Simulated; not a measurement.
How long does r²SCAN take for C5H3BrOS?

C5H3BrOS (SMILES S=c1ccoc(Br)c1) has 11 atoms, and is taken here as neutral and with spin multiplicity 1. A run at the r²SCAN-D4/def2-SVP level (149 basis functions) finished in 3.9 s, on 4 threads of an Arm Neoverse N1.

Neighbour distances include: C–Br 1.88 Å, C–S 1.64 Å, C–O 1.34 to 1.35 Å, C–C 1.34 to 1.44 Å. Single points, run with an electronic-structure code. Each one ran with 4 threads of an Arm Neoverse N1.

Method     Basis                     Energy (hartree)  Wall time  Notes
r²SCAN-D4  def2-SVP (149 functions)  −3239.05873       3.9 s      no search from other starts
HF         STO-3G (60 functions)     −3200.38227       0.48 s

No ratio is drawn from the two times, since the runs differ in settings.

The r²SCAN-D4/def2-SVP run was launched with:
    dft run input.yaml --threads 4 --pin off --max-ram 7830MiB --events-out events.jsonl --progress --plain --runs-dir runs

Each time is the wall time of a single run on a shared host, where other jobs can slow it. The program was a development build of December 2026, and later builds may differ in speed. Unless noted, its times include a search for a lower state from other starts. Results belong to these settings; their convergence is not shown here.
